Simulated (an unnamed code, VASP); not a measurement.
# What r²SCAN cost for ZrRuB

The system is a crystal of composition ZrRuB. A run at the r²SCAN level (9 atoms, 6×6×10 k mesh) needed 23 min in VASP, with 1 MPI rank on an Intel Xeon (Emerald Rapids).

Cell: 9 atoms, space group P-62m, edges of 6.292, 6.292 and 3.456 Å, angles of 90°, 90° and 60°, 13.17 Å³ per atom. Single point with forces and stress, run with VASP 6.6.1. Settings: plane waves to 550 eV with PAW (B, Ru_pv, Zr_sv); a 6×6×10 k mesh; no spin polarisation. r²SCAN took 23 min with 1 MPI rank on an Intel Xeon (Emerald Rapids). Result: no gap, pressure 3.9 GPa, largest force 0.791 eV/Å.

The forces show that the atoms are well away from equilibrium. The time of r²SCAN includes a first step with PBE, which took 6.7 min.

Another cell: 9 atoms, space group P-62m, edges of 6.160, 6.160 and 3.384 Å, angles of 90°, 90° and 60°, 12.36 Å³ per atom. Single point with forces and stress, run with the unnamed code. Settings: plane waves to 420 eV with PAW; a 4×4×5 k mesh; no spin polarisation; PBEsol. Result: no gap, pressure 15.0 GPa, largest force 0.760 eV/Å.

The forces show that the atoms are well away from equilibrium.

Each step of the r²SCAN run was launched with `mpirun -np 1 vasp_std > vasp.out`.

Times are wall-clock times, each measured once on a shared host, where other jobs can slow it. The unnamed code was a development build of December 2026. The results hold for the settings shown, and need not be converged.
